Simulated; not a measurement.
# The cost of calculations on TiHO2

TiHO2 has 4 atoms, and is taken here as neutral and with spin multiplicity 4, which need not be its ground state. A run at the CCSDT(Q)/def2-SVP level (64 basis functions) finished in 1.8 min, on one NVIDIA H100 GPU and 2 threads of an AMD EPYC 7R13 (Zen 3). Every run below took under five minutes.

Neighbour distances: Ti–O 1.82 Å, Ti–H 1.75 Å. Single points, computed with an electronic-structure code. Settings: def2-SVP (64 functions); unrestricted.

| Method | Energy (hartree) | Correlation energy (hartree) | Wall time | Hardware | Notes |
| --- | --- | --- | --- | --- | --- |
| PBE | −999.79271 | – | 27 s | 1 thread, AMD EPYC 7R13 (Zen 3) |  |
| r²SCAN | −1000.06401 | – | 38 s | 1 thread, AMD EPYC 7R13 (Zen 3) |  |
| HF | −998.43353 | – | 11 s | 1 thread, AMD EPYC 7R13 (Zen 3) |  |
| B3LYP | −1000.17318 | – | 6.5 s | 1 thread, AMD EPYC 7R13 (Zen 3) |  |
| PBE0 | −999.78752 | – | 7.5 s | 1 thread, AMD EPYC 7R13 (Zen 3) |  |
| ωB97M-V | −1000.03839 | – | 29 s | 1 thread, AMD EPYC 7R13 (Zen 3) |  |
| B2PLYP | −999.76053 | – | 13 s | 1 thread, AMD EPYC 7R13 (Zen 3) | 11 frozen orbitals |
| RPA@PBE | −999.04630 | −0.81443 | 19 s | 1 thread, AMD EPYC 7R13 (Zen 3) | 11 frozen orbitals |
| CCSD(T) | −998.84499 | −0.41147 | 59 s | 1 thread, AMD EPYC 7R13 (Zen 3) | 11 frozen orbitals |
| CCSDT(Q) | −998.85074 | −0.41721 | 1.8 min | 1 × NVIDIA H100 + 2 threads, AMD EPYC 7R13 (Zen 3) | 11 frozen orbitals |

No ratio to PBE is drawn for the higher levels, because of different hardware or searches for a lower state. CCSDT(Q) lies 5.75 millihartree below CCSD(T). The T1 diagnostic reaches 0.055, so coupled cluster is less dependable here than usual.

The CCSDT(Q) run was launched with `dft run in.yaml --threads 2 --pin off --events-out ev --progress --plain --max-ram 24576MiB --backend cuda --devices 0, --max-vram 18GiB`.

Each time is the wall time of a single run on a host shared with other jobs, which makes it rough. Other jobs may have used the GPU too. The program was a development build of December 2026, and later builds may differ in speed. Unless noted, its times include a search for a lower state from other starts. Results belong to these settings; their convergence is not shown here.
